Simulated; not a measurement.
# What PBE and HSE06 cost for HgO

The system is a crystal of composition HgO. A run at the HSE06 level (6 atoms, 6×6×2 k mesh) needed 79 s, on 4 threads of an Arm Neoverse V1. Every run below took under five minutes.

Cell: 6 atoms, space group P3_121, edges of 3.567, 3.567 and 8.743 Å, angles of 90°, 90° and 120°, 16.06 Å³ per atom. Single points with forces, stress and bands on a path, run with an electronic-structure code. Settings: no spin polarisation. Hardware for each run: 4 threads of an Arm Neoverse V1.

| Method | Basis | k mesh | Gap (eV) | Pressure (GPa) | Largest force (eV/Å) | Wall time | Notes |
| --- | --- | --- | --- | --- | --- | --- | --- |
| PBE | PAW, 420 eV | 12×12×4 | 1.36 | 6.0 | 0.146 | 12 s |  |
| r²SCAN | PAW, 500 eV | 12×12×4 | 1.61 | 1.7 | 0.023 | 19 s | also fields on a grid |
| HSE06 | PAW, 420 eV | 6×6×2 | 2.46 | 1.6 | 0.282 | 79 s | also fields on a grid |
| PBE0 | PAW, 420 eV | 6×6×2 | 3.16 | 1.5 | 0.273 | 1.7 min | also fields on a grid |

No ratio to PBE is drawn for r²SCAN, HSE06 or PBE0, since the runs differ in settings.

Starting cell: 6 atoms, space group P3_121, edges of 3.631, 3.631 and 8.823 Å, angles of 90°, 90° and 120°, 16.79 Å³ per atom. Relaxation of cell and atoms, computed with an electronic-structure code. Settings: plane waves to 500 eV with PAW; a 12×12×4 k mesh; no spin polarisation. r²SCAN took 37 s on 2 threads of an Intel Xeon 6975P-C (Granite Rapids). Result: relaxed volume 16.78 Å³/atom, gap 1.74 eV.

The HSE06 run was launched with `dft run input.yaml --threads 4 --pin off --max-ram 5529MiB --backend cpu --events-out ev --progress --plain --runs-dir out`.

Times are wall-clock times, each measured once on a host shared with other jobs, which makes it rough. The times of the program are those of a development build of December 2026. Gaps are read on the k mesh, which can miss the band edges. The results hold for the settings shown, and need not be converged.
